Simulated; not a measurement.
# C2H3FInNa: results and run times by method

C2H3FInNa has 8 atoms, and is taken here as neutral and with spin multiplicity 1. A run at the r²SCAN-D4/def2-SVP level (98 basis functions) needed 2.8 s, on 2 threads of an Arm Neoverse V1. Every run below took under ten seconds.

Neighbour distances include: Na–In 1.97 Å, In–F 1.51 Å, In–C 1.56 to 1.61 Å, Na–F 2.16 Å. Single points, run with an electronic-structure code. Each run used 2 threads of an Arm Neoverse V1.

| Method | Basis | Energy (hartree) | Wall time | Notes |
| --- | --- | --- | --- | --- |
| r²SCAN-D4 | def2-SVP (98 functions) | −528.44615 | 2.8 s | no search from other starts; core potential |
| HF | STO-3G (54 functions) | −6015.72261 | 1.4 s |  |

No ratio is drawn from the two times, since the runs differ in settings.

The r²SCAN-D4/def2-SVP run was launched with `dft run input.yaml --threads 2 --pin off --max-ram 4350MiB --events-out events.jsonl --progress --plain --runs-dir runs`.

Each time is the wall time of a single run on a shared host, where other jobs can slow it. The times of the program are those of a development build of December 2026. Unless noted, its times include a search for a lower state from other starts. Results belong to these settings; their convergence is not shown here.
